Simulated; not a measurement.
# GeNH3O at 2 levels of theory: results, times and hardware

GeNH3O (SMILES [NH2][Ge][OH]) has 6 atoms, and is taken here as neutral and with spin multiplicity 3, which need not be its ground state. A run at the PBE0/def2-TZVPD level (158 basis functions) took 9.9 s, on 2 threads of an Arm Neoverse N1.

Neighbour distances: Ge–O 1.79 Å, Ge–N 1.83 Å, O–H 0.96 Å, N–H 1.01 to 1.02 Å. Single point, run with an electronic-structure code. Settings: def2-TZVPD (158 functions); unrestricted. PBE0 took 9.9 s on 2 threads of an Arm Neoverse N1. Result: energy −2208.34663 hartree.

Another geometry was used too. Neighbour distances: Ge–O 1.77 Å, Ge–N 1.83 Å, O–H 0.95 Å, N–H 1.01 Å. Single point, computed with an electronic-structure code. Settings: def2-SVP (75 functions); unrestricted; no search from other starts. r²SCAN-D4 took 3.6 s on 2 threads of an Arm Neoverse N1. Result: energy −2208.24199 hartree.

The PBE0/def2-TZVPD run was launched with `dft run input.yaml --threads 2 --pin off --max-ram 5220MiB --events-out events.jsonl --progress --plain --runs-dir runs`.

Times are wall-clock times, each measured once on a host shared with other jobs, which makes it rough. The program was a development build of December 2026, and later builds may differ in speed. Unless noted, its times include a search for a lower state from other starts. Results belong to these settings; their convergence is not shown here.
